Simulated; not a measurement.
# GaSi2H2OCl at 2 levels of theory: results, times and hardware

GaSi2H2OCl has 7 atoms, and is taken here as neutral and with spin multiplicity 1. A run at the r²SCAN-D4/def2-SVP level (110 basis functions) finished in 1.5 s, on 2 threads of an Intel Xeon 6975P-C (Granite Rapids). Every run below took under ten seconds.

Neighbour distances include: Ga–Cl 2.51 Å, Ga–Si 2.62 Å, Ga–O 2.17 Å, Si–Cl 2.60 Å. No bond of normal length joins GaSi2OCl, H and H, which come within 0.81 Å. Single points, computed with an electronic-structure code. Each one ran with 2 threads of an Intel Xeon 6975P-C (Granite Rapids).
- r²SCAN-D4 (def2-SVP, 110 functions; no search from other starts): 1.5 s; energy −3039.71786 hartree, HOMO–LUMO gap 1.79 eV
- HF (STO-3G, 52 functions): 1.1 s; energy −3001.58779 hartree

No cost ratio is given, since the runs differ in settings.

The r²SCAN-D4/def2-SVP run was launched with `dft run input.yaml --threads 2 --pin off --max-ram 4350MiB --events-out events.jsonl --progress --plain --runs-dir runs`.

Times are wall-clock times, each measured once on a shared host, where other jobs can slow it. The times of the program are those of a development build of December 2026. Unless noted, its times include a search for a lower state from other starts. Results belong to these settings; their convergence is not shown here.
